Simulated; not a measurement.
# Timings for LiSiNHTe: HF and r²SCAN

LiSiNHTe has 5 atoms, and is taken here as neutral and with spin multiplicity 2. A run at the r²SCAN-D4/def2-SVP level (72 basis functions) took 9.3 s, on 1 thread of an Arm Neoverse V1.

Neighbour distances include: N–Te 1.95 Å, Li–Te 2.69 Å, Si–N 1.60 Å, Li–Si 2.64 Å. Single points, computed with an electronic-structure code. Settings: unrestricted. Hardware for each run: 1 thread of an Arm Neoverse V1.
- r²SCAN-D4 (def2-SVP, 72 functions; no search from other starts; core potential): 9.3 s; energy −620.21367 hartree
- HF (STO-3G, 47 functions): 3.6 s; energy −6894.38728 hartree

No ratio is drawn from the two times, since the runs differ in settings.

The r²SCAN-D4/def2-SVP run was launched with `dft run input.yaml --threads 1 --pin off --max-ram 2610MiB --events-out events.jsonl --progress --plain --runs-dir runs`.

Each time is the wall time of a single run on a shared host, where other jobs can slow it. The program was a development build of December 2026, and later builds may differ in speed. Unless noted, its times include a search for a lower state from other starts. Results belong to these settings; their convergence is not shown here.
